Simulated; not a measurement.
# How long does PBE0 take for Pb3S8?

Pb3S8 has 11 atoms, and is taken here with a charge of +1 and with spin multiplicity 2. A run at the PBE0-D4/def2-SVP level (222 basis functions) finished in 55 s, on 4 threads of an Intel Xeon at 2.5 GHz. Every run below took under five minutes.

Neighbour distances: Pb–S 2.68 to 3.08 Å, S–S 2.06 to 2.22 Å. Single points, computed with an electronic-structure code. Settings: def2-SVP (222 functions); unrestricted; no search from other starts; core potential. Each run used 4 threads of an Intel Xeon at 2.5 GHz.
- PBE-D4 (started from an earlier run): 24 s; energy −3762.02277 hartree
- r²SCAN-D4 (started from an earlier run): 74 s; energy −3763.30207 hartree
- PBE0-D4: 55 s; energy −3762.13855 hartree

No ratio to PBE-D4 is drawn for r²SCAN-D4 or PBE0-D4, because of different settings or a start from an earlier run.

The PBE0-D4 run was launched with `dft run in.yaml --threads 4 --pin off --events-out ev --progress --plain --max-ram 6963MiB`.

Times are wall-clock times, each measured once on a shared host, where other jobs can slow it. The times of the program are those of a development build of December 2026. Results belong to these settings; their convergence is not shown here.
